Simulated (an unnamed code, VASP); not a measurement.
# AgF at 6 levels of theory: results, times and hardware

The system is a crystal of composition AgF. A run at the HSE06 level (2 atoms, 6×6×6 k mesh) needed 25 min in VASP, with 1 MPI rank on an AMD EPYC (Zen 5).

Cell: 2 atoms, space group Pm-3m, edges of 2.976 Å, angles of 90°, 13.17 Å³ per atom. Single points, computed with VASP 6.6.1. Settings: no spin polarisation.

| Method | Basis | k mesh | Gap (eV) | Pressure (GPa) | Wall time | Hardware | Notes |
| --- | --- | --- | --- | --- | --- | --- | --- |
| PBE | PAW (Ag, F), 600 eV | 6×6×6 | none | 4.7 | 6.3 s | 1 MPI rank, AMD EPYC (Zen 5) |  |
| r²SCAN | PAW (Ag, F), 520 eV | 6×6×6 | none | 0.0 | 17 s | 1 MPI rank, Intel Xeon 6975P-C (Granite Rapids) | also fields on a grid |
| HF | PAW (Ag, F), 520 eV | 4×4×4 | 11.07 | 10.3 | 5.7 min | 1 MPI rank, Intel Xeon |  |
| HSE06 | PAW (Ag, F), 520 eV | 6×6×6 | 1.28 | 3.1 | 25 min | 1 MPI rank, AMD EPYC (Zen 5) | also fields on a grid |
| PBE0 | PAW (Ag, F), 520 eV | 6×6×6 | 2.02 | 2.7 | 25 min | 1 MPI rank, AMD EPYC (Zen 5) |  |

No ratio to PBE is drawn for r²SCAN, HSE06 or PBE0, since the runs differ in hardware or settings. The times of r²SCAN, HF, HSE06 and PBE0 include a first step with PBE, which took 4.0 s, 5.8 s, 5.6 s and 5.5 s.

Starting cell: 2 atoms, space group Pm-3m, edges of 2.950 Å, angles of 90°, 12.84 Å³ per atom. Relaxations of cell and atoms, computed with the unnamed code. Settings: no spin polarisation.

| Method | Basis | k mesh | Relaxed volume (Å³/atom) | Gap (eV) | Hardware | Notes |
| --- | --- | --- | --- | --- | --- | --- |
| LDA | PAW, 420 eV | 16×16×16 | 12.22 | none | 2 threads, AMD EPYC 9R45 (Zen 5) |  |
| r²SCAN | PAW, 500 eV | 15×15×15 | 13.18 | 0.05 | 2 threads, Arm Neoverse V2 | also fields on a grid |

Each step of the HSE06 run was launched with `mpirun -np 1 vasp_std > vasp.out`.

Each time is the wall time of a single run on a host shared with other jobs, which makes it rough. Gaps are read on the k mesh, which can miss the band edges. The results hold for the settings shown, and need not be converged.
